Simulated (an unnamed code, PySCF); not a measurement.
C5H11N: results and run times by method

C5H11N (SMILES CC1CCNC1) has 17 atoms, and is taken here as neutral and with spin multiplicity 1.

Neighbour distances: C–N 1.45 Å, C–C 1.52 to 1.55 Å, N–H 1.02 Å, C–H 1.10 to 1.11 Å. Single points, run with PySCF 2.14.0 (with in-house routines). Settings: def2-TZVP (252 functions); density fitting. Each one ran with 1 thread of an Arm Neoverse V2.

Method     Energy (hartree)  HOMO–LUMO gap (eV)  Dipole (D)  Wall time
BLYP       −251.84427        5.11                0.87        30 s
r²SCAN     −251.83094        6.18                0.89        42 s
BHandHLYP  −251.82471        9.41                0.98        12 s
HSE06      −251.70356        6.66                0.93        36 s
PBE0       −251.68333        7.43                0.93        15 s

On like hardware and at like settings, r²SCAN took about 1.4 times as long as BLYP, and PBE0 about 0.49 times. A ratio under one can come from fewer iterations or a quieter host.

Another geometry was used too. Neighbour distances: C–N 1.46 Å, C–C 1.53 to 1.56 Å, N–H 1.03 Å, C–H 1.11 to 1.13 Å. Single points, computed with the unnamed code. Each one ran with 4 threads of an Arm Neoverse V2.

Method   Basis                       Energy (hartree)  Correlation energy (hartree)  Notes
MP2      def2-TZVPP (340 functions)  −251.34768        −1.07599                      6 frozen orbitals
CCSD(T)  def2-SVP (139 functions)    −250.97859        −0.97974                      6 frozen orbitals

The CCSD(T)/def2-SVP run was launched with:
    dft run input.yaml --threads 4 --pin off --max-ram 8700MiB --events-out events.jsonl --progress --plain --runs-dir runs

Times are wall-clock times, each measured once on a shared host, where other jobs can slow it. The unnamed code was a development build of December 2026. The results hold for the settings shown, and need not be converged.
